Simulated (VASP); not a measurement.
# Zr3Cu at 3 levels of theory: results, times and hardware

The system is a crystal of composition Zr3Cu. A relaxation of cell and atoms at the r²SCAN level (4 atoms, 10×10×10 k mesh) took 12 min in VASP, with 1 MPI rank on an Intel Xeon.

Starting cell: 4 atoms, space group Pm-3m, edges of 4.312 Å, angles of 90°, 20.04 Å³ per atom. Relaxations of cell and atoms, computed with VASP 6.6.1. Settings: plane waves to 600 eV with PAW (Cu, Zr_sv); no spin polarisation.

| Method | k mesh | Relaxed volume (Å³/atom) | Gap (eV) | Wall time | Hardware |
| --- | --- | --- | --- | --- | --- |
| LDA | 11×11×11 | 18.65 | none | 8.3 min | 1 MPI rank, Intel Xeon |
| PBEsol | 5×5×5 | 19.22 | none | 2.3 min | 1 MPI rank, AMD EPYC 7R43 (Zen 3) |
| r²SCAN | 10×10×10 | 19.91 | none | 12 min | 1 MPI rank, Intel Xeon |

No ratio to LDA is drawn for r²SCAN, since the runs differ in settings. The time of r²SCAN includes a first step with PBE, which took 96 s. A busy host probably lengthened the run of PBEsol.

Each step of the r²SCAN run was launched with `mpirun -np 1 vasp_std > vasp.out`.

Each time is the wall time of a single run on a shared host, where other jobs can slow it. The results hold for the settings shown, and need not be converged.
